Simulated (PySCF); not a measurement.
# How long does B3LYP take for C3H3Cl2FO?

C3H3Cl2FO (SMILES FC(Cl)(Cl)C1CO1) has 10 atoms, and is taken here as neutral and with spin multiplicity 1. An NMR calculation at the B3LYP/pcSseg-1 level (148 basis functions) took 12 s in PySCF, on 1 thread of an Arm Neoverse V2. Every run below took under a minute.

Neighbour distances include: C–Cl 1.77 to 1.78 Å, C–F 1.34 Å, C–O 1.39 to 1.41 Å, C–C 1.46 to 1.51 Å. NMR calculations, run with PySCF 2.14.0 (with in-house routines). Settings: pcSseg-1 (148 functions); density fitting. Each one ran with 1 thread of an Arm Neoverse V2.
- KT3: 17 s; mean C shielding 104.8 ppm, mean H shielding 28.57 ppm, HOMO–LUMO gap 5.67 eV
- OPBE: 17 s; mean C shielding 107.5 ppm, mean H shielding 28.43 ppm, HOMO–LUMO gap 5.64 eV
- B3LYP: 12 s; mean C shielding 99.3 ppm, mean H shielding 28.60 ppm, HOMO–LUMO gap 7.77 eV
- BHandHLYP: 12 s; mean C shielding 109.1 ppm, mean H shielding 28.68 ppm, HOMO–LUMO gap 11.13 eV
- LC-ωPBE: 21 s; mean C shielding 112.3 ppm, mean H shielding 28.50 ppm, HOMO–LUMO gap 13.61 eV

At the same numerical settings on the same kind of machine, B3LYP took about 0.68 times as long as KT3. A ratio under one can come from fewer iterations or a quieter host.

Times are wall-clock times, each measured once on a shared host, where other jobs can slow it. Results belong to these settings; their convergence is not shown here.
